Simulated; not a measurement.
# What PBE and CCSD(T) cost for Li2H

Li2H has 3 atoms, and is taken here with a charge of +1 and with spin multiplicity 1. A run at the CCSD(T)/def2-TZVPP level (52 basis functions) took 0.25 s, on 4 threads of an AMD EPYC 7B13 (Zen 3), building on an earlier run.

Neighbour distances: Li–H 1.63 Å. Single points, run with an electronic-structure code. Settings: no search from other starts. Hardware for each run: 4 threads of an AMD EPYC 7B13 (Zen 3).

| Method | Basis | Energy (hartree) | Correlation energy (hartree) | HOMO–LUMO gap (eV) | Wall time | Notes |
| --- | --- | --- | --- | --- | --- | --- |
| PBE-D4 | def2-TZVP (34 functions) | −15.39548 | – | 5.96 | 0.15 s | started from an earlier run |
| r²SCAN-D4 | def2-TZVP (34 functions) | −15.43958 | – | 7.86 | 0.35 s | started from an earlier run |
| HF | 6-31G (20 functions) | −15.30770 | – | 12.10 | 0.10 s |  |
| B3LYP-D4 | def2-TZVP (34 functions) | −15.46808 | – | 7.19 | 0.20 s | started from an earlier run |
| BHLYP-D4 | def2-TZVP (34 functions) | −15.44971 | – | 9.13 | 0.20 s | started from an earlier run |
| ωB97M-V | def2-TZVP (34 functions) | −15.43011 | – | 10.52 | 0.45 s | started from an earlier run |
| B2PLYP | def2-TZVP (34 functions) | −15.43581 | – | – | 0.25 s | no frozen orbitals; started from an earlier run |
| MP2 | def2-TZVP (34 functions) | −15.39719 | −0.08193 | – | 0.10 s | no frozen orbitals; started from an earlier run |
| RPA@PBE | def2-TZVP (34 functions) | −15.49395 | −0.18300 | – | 0.25 s | no frozen orbitals; started from an earlier run |
| CCSD(T) | def2-TZVPP (52 functions) | −15.42032 | −0.10494 | – | 0.25 s | no frozen orbitals; started from an earlier run |

No ratio to PBE-D4/def2-TZVP is drawn for the higher levels, because of different settings or a start from an earlier run.

The CCSD(T)/def2-TZVPP run was launched with `dft run in.yaml --threads 4 --pin off --events-out ev --progress --plain --max-ram 3916MiB`.

Each time is the wall time of a single run on a shared host, where other jobs can slow it. The times of the program are those of a development build of December 2026. The results hold for the settings shown, and need not be converged.
